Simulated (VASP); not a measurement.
# What PBE and r²SCAN cost for Ba6Ti6CO19

The system is a slab of composition Ba6Ti6CO19. A run at the r²SCAN level (32 atoms, 2×1×1 k mesh) finished in 5.5 min in VASP, on one NVIDIA H100 GPU and 1 MPI rank on an AMD EPYC 7R13 (Zen 3).

Cell: 32 atoms, edges of 5.667, 8.015 and 22.084 Å, angles of 90°. Single point with forces and stress, run with VASP 6.6.1. Settings: plane waves to 520 eV with PAW (Ba_sv, C, O, Ti_sv); a 2×1×1 k mesh; no spin polarisation. r²SCAN took 5.5 min on one NVIDIA H100 GPU and 1 MPI rank on an AMD EPYC 7R13 (Zen 3). Result: no gap, largest force 5.658 eV/Å.

The forces show that the atoms are well away from equilibrium. The time of r²SCAN includes a first step with PBE, which took 76 s. A busy host probably lengthened the run of r²SCAN.

Another structure of this composition: 32 atoms, edges of 5.655, 8.044 and 20.069 Å, angles of 90°. Single point with forces and stress, computed with VASP 6.6.1. Settings: plane waves to 520 eV with PAW (Ba_sv, C, O, Ti_sv); a 2×2×1 k mesh; no spin polarisation. PBE took 36 min with 1 MPI rank on an Intel Xeon. Result: no gap, largest force 6.573 eV/Å.

The forces show that the atoms are well away from equilibrium.

Each step of the r²SCAN run was launched with `mpirun -np 1 vasp_std > vasp.out`.

Each time is the wall time of a single run on a host shared with other jobs, which makes it rough. Other jobs may have used the GPU too. The 2×1×1 and 2×2×1 meshes are coarse, and a denser one would cost more. The results hold for the settings shown, and need not be converged.
